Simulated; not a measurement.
# The cost of calculations on CH5AlGeO

CH5AlGeO has 9 atoms, and is taken here as neutral and with spin multiplicity 1. A geometry optimisation at the BHLYP-D4/def2-SVP level (103 basis functions) took 35 s, on 2 threads of an Arm Neoverse V2. Every run below took under a minute.

Neighbour distances at the start include: Al–Ge 2.27 Å, Ge–C 1.89 Å, Al–O 1.83 Å, Al–C 2.46 Å. Geometry optimisations, run with an electronic-structure code. Settings: def2-SVP (103 functions).
- PBE-D4: 9.0 s on 4 threads of an Arm Neoverse V1; energy −2434.76491 hartree, dipole 0.90 D
- BHLYP-D4 (unrestricted): 35 s on 2 threads of an Arm Neoverse V2; energy −2435.27030 hartree, dipole 1.20 D

No ratio is drawn from the two times, since the runs differ in hardware and settings.

The BHLYP-D4 run was launched with `dft run input.yaml --threads 2 --pin off --max-ram 3072MiB --backend cpu --events-out ev --progress --plain --runs-dir out`.

Each time is the wall time of a single run on a host shared with other jobs, which makes it rough. The program was a development build of December 2026, and later builds may differ in speed. Unless noted, its times include a search for a lower state from other starts. Results belong to these settings; their convergence is not shown here.
